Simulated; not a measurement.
# The cost of calculations on Na8Cl8

Na8Cl8 has 16 atoms, and is taken here with a charge of +1 and with spin multiplicity 2. A run at the PBE0-D4/def2-SVP level (264 basis functions) needed 39 s, on 6 threads of an Intel Xeon 6975P-C (Granite Rapids).

Neighbour distances: Na–Cl 2.61 to 2.70 Å, Na–Na 3.44 to 4.08 Å. Single points, computed with an electronic-structure code. Settings: def2-SVP (264 functions); unrestricted; no search from other starts. Each one ran with 6 threads of an Intel Xeon 6975P-C (Granite Rapids).
- PBE-D4 (started from an earlier run): 28 s; energy −4976.66110 hartree
- PBE0-D4: 39 s; energy −4977.08109 hartree

No ratio is drawn from the two times, since the runs differ in settings.

The PBE0-D4 run was launched with `dft run in.yaml --threads 6 --pin off --events-out ev --progress --plain --max-ram 7833MiB`.

Each time is the wall time of a single run on a host shared with other jobs, which makes it rough. The program was a development build of December 2026, and later builds may differ in speed. The results hold for the settings shown, and need not be converged.
